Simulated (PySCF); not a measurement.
# C5H6N2: results and run times by method

C5H6N2 (SMILES C=Cn1ccnc1) has 13 atoms, and is taken here as neutral and with spin multiplicity 1. An NMR calculation at the PBE0/pcSseg-1 level (149 basis functions) finished in 20 s in PySCF, on 1 thread of an Arm Neoverse V1. Every run below took under a minute.

Neighbour distances: C–N 1.30 to 1.39 Å, C–C 1.32 to 1.36 Å, C–H 1.07 to 1.08 Å. NMR calculations, computed with PySCF 2.14.0 (with in-house routines). Settings: pcSseg-1 (149 functions); density fitting. Each one ran with 1 thread of an Arm Neoverse V1.

| Method | Mean C shielding (ppm) | Mean H shielding (ppm) | HOMO–LUMO gap (eV) | Wall time | Notes |
| --- | --- | --- | --- | --- | --- |
| B97-D | 60.9 | 25.46 | 4.15 | 25 s |  |
| PBE0 | 60.0 | 25.15 | 6.09 | 20 s | also field gradients |

No ratio is drawn from the two times, since the runs differ in settings.

Times are wall-clock times, each measured once on a shared host, where other jobs can slow it. Results belong to these settings; their convergence is not shown here.
